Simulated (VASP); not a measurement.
# How long does r²SCAN take for Al?

The system is a crystal of composition Al. A relaxation of cell and atoms at the r²SCAN level (4 atoms, 6×6×4 k mesh) took 9.6 min in VASP, with 1 MPI rank on an Intel Xeon. Every run below took under ten minutes.

Starting cell: 4 atoms, space group Cmce, edges of 4.271, 4.271 and 4.347 Å, angles of 90°, 90° and 118.9°, 17.35 Å³ per atom. Relaxations of cell and atoms, computed with VASP 6.6.1. Settings: a 6×6×4 k mesh; no spin polarisation.

| Method | Basis | Relaxed volume (Å³/atom) | Gap (eV) | Wall time | Hardware |
| --- | --- | --- | --- | --- | --- |
| PBEsol | PAW (Al), 500 eV | 20.14 | none | 1.8 min | 1 MPI rank, AMD EPYC (Zen 5) |
| r²SCAN | PAW (Al), 550 eV | 20.29 | none | 9.6 min | 1 MPI rank, Intel Xeon |

No cost ratio is given, since the runs differ in hardware and settings. The time of r²SCAN includes a first relaxation with PBE, which took 96 s.

Each step of the r²SCAN run was launched with `mpirun -np 1 vasp_std > vasp.out`.

Each time is the wall time of a single run on a host shared with other jobs, which makes it rough. The results hold for the settings shown, and need not be converged.
